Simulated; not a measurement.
# The cost of calculations on C6H7GeN

C6H7GeN (SMILES C#Cc1ccc[n]1[GeH3]) has 15 atoms, and is taken here as neutral and with spin multiplicity 1. A run at the CCSD(T)/def2-SVP level (165 basis functions) finished in 3.4 min, on 2 threads of an Intel Xeon at 2.5 GHz (Skylake/Cascade Lake). Every run below took under five minutes.

Neighbour distances include: Ge–N 1.88 Å, C–N 1.38 to 1.39 Å, C–C 1.22 to 1.42 Å, Ge–H 1.53 to 1.54 Å. Single points, computed with an electronic-structure code. Hardware for each run: 2 threads of an Intel Xeon at 2.5 GHz (Skylake/Cascade Lake).

| Method | Basis | Energy (hartree) | Correlation energy (hartree) | Wall time | Notes |
| --- | --- | --- | --- | --- | --- |
| MP2 | def2-TZVPP (363 functions) | −2362.52667 | −1.40080 | 72 s | 16 frozen orbitals |
| CCSD(T) | def2-SVP (165 functions) | −2361.80920 | −1.26113 | 3.4 min | 16 frozen orbitals |

No ratio is drawn from the two times, since the runs differ in settings.

Another geometry was used too. Neighbour distances include: Ge–N 1.84 Å, C–N 1.37 to 1.38 Å, C–C 1.20 to 1.41 Å, Ge–H 1.49 Å. Single point, run with an electronic-structure code. Settings: def2-SVP (165 functions); no search from other starts. r²SCAN-D4 took 8.1 s on 2 threads of an Intel Xeon at 2.5 GHz (Skylake/Cascade Lake). Result: energy −2363.88383 hartree, HOMO–LUMO gap 4.29 eV.

The CCSD(T)/def2-SVP run was launched with `dft run input.yaml --threads 2 --pin off --max-ram 5220MiB --events-out events.jsonl --progress --plain --runs-dir runs`.

Times are wall-clock times, each measured once on a shared host, where other jobs can slow it. The program was a development build of December 2026, and later builds may differ in speed. Unless noted, its times include a search for a lower state from other starts. Results belong to these settings; their convergence is not shown here.
